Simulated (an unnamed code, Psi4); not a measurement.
# How long does CCSD(T) take for CH4BCl2N?

CH4BCl2N (SMILES CNB(Cl)Cl) has 9 atoms, and is taken here as neutral and with spin multiplicity 1. A run at the CCSD(T)/def2-TZVPP level (233 basis functions) finished in 94 s in the unnamed code, on 4 threads of an Arm Neoverse V2.

Neighbour distances include: B–Cl 1.76 to 1.77 Å, C–N 1.44 Å, B–N 1.38 Å, N–H 1.01 Å. Single points, run with the unnamed code. Hardware for each run: 4 threads of an Arm Neoverse V2.

| Method | Basis | Energy (hartree) | Correlation energy (hartree) | HOMO–LUMO gap (eV) | Dipole (D) | Wall time | Notes |
| --- | --- | --- | --- | --- | --- | --- | --- |
| LDA | def2-TZVPP (233 functions) | −1036.64722 | – | 5.77 | – | 1.0 s |  |
| BLYP-D4 | def2-TZVPP (233 functions) | −1040.67621 | – | 5.92 | – | 1.6 s |  |
| B97M-V | def2-TZVPP (233 functions) | −1040.48747 | – | 6.69 | – | 7.5 s |  |
| r²SCAN-D4 | def2-TZVPP (233 functions) | −1040.59138 | – | 6.47 | 3.04 | 3.8 s | also forces |
| HF | aug-cc-pVTZ (330 functions) | −1038.54843 | – | – | 3.00 | 6.0 s | also forces |
| HSE06-D4 | def2-TZVPP (233 functions) | −1040.25653 | – | 7.41 | – | 2.6 s |  |
| PBE0-D4 | def2-TZVPP (233 functions) | −1040.27937 | – | 8.19 | – | 2.4 s |  |
| ωB97X-V | def2-TZVPP (233 functions) | −1040.55121 | – | 12.83 | – | 6.0 s |  |
| PBE-QIDH | def2-TZVPP (233 functions) | −1040.09083 | – | – | – | 4.3 s | 13 frozen orbitals |
| MP2 | def2-QZVPP (431 functions) | −1039.49746 | −0.93218 | – | – | 15 s | 13 frozen orbitals |
| RPA@PBE | def2-TZVPP (233 functions) | −1039.88729 | −1.40561 | – | – | 3.5 s | 13 frozen orbitals |
| CCSD(T) | def2-TZVPP (233 functions) | −1039.48347 | −0.94900 | – | – | 94 s | 13 frozen orbitals |

At the same numerical settings on the same kind of machine, PBE-QIDH/def2-TZVPP took about 4.3 times as long as LDA/def2-TZVPP, RPA@PBE/def2-TZVPP about 3.5 times and CCSD(T)/def2-TZVPP about 94 times. No ratio to LDA/def2-TZVPP is drawn for r²SCAN-D4/def2-TZVPP or MP2/def2-QZVPP, since the runs differ in settings.

Neighbour distances include: B–Cl 1.76 to 1.77 Å, C–N 1.44 Å, B–N 1.38 Å, N–H 1.01 Å. Single points, computed with Psi4 1.11. Settings: density fitting. Each one ran with 2 threads of an AMD EPYC 7R43 (Zen 3).

| Method | Basis | Energy (hartree) | Correlation energy (hartree) | HOMO–LUMO gap (eV) | Dipole (D) | Notes |
| --- | --- | --- | --- | --- | --- | --- |
| PBE-D4 | def2-TZVPP (233 functions) | −1040.18989 | – | 5.88 | 3.00 |  |
| r²SCAN-D4 | def2-TZVPP (233 functions) | −1040.59133 | – | 6.47 | 3.04 |  |
| ωB97M-V | def2-TZVPP (233 functions) | −1040.62464 | – | 12.35 | 2.98 |  |
| MP2 | def2-QZVPP (431 functions) | −1039.49700 | −0.93186 | – | – | 13 frozen orbitals; density fitting for correlation |
| CCSD(T) | def2-TZVPP (233 functions) | −1039.48449 | −0.95013 | – | – | 13 frozen orbitals; density fitting for correlation |

No ratio to PBE-D4/def2-TZVPP is drawn for the higher levels, since the runs differ in settings.

The CCSD(T)/def2-TZVPP (unnamed code) run was launched with `dft run in.yaml --threads 4 --pin off --events-out ev --progress --plain --max-ram 10444MiB`.

Each time is the wall time of a single run on a shared host, where other jobs can slow it. The times of the unnamed code are those of a development build of December 2026. Unless noted, its times include a search for a lower state from other starts. The results hold for the settings shown, and need not be converged.
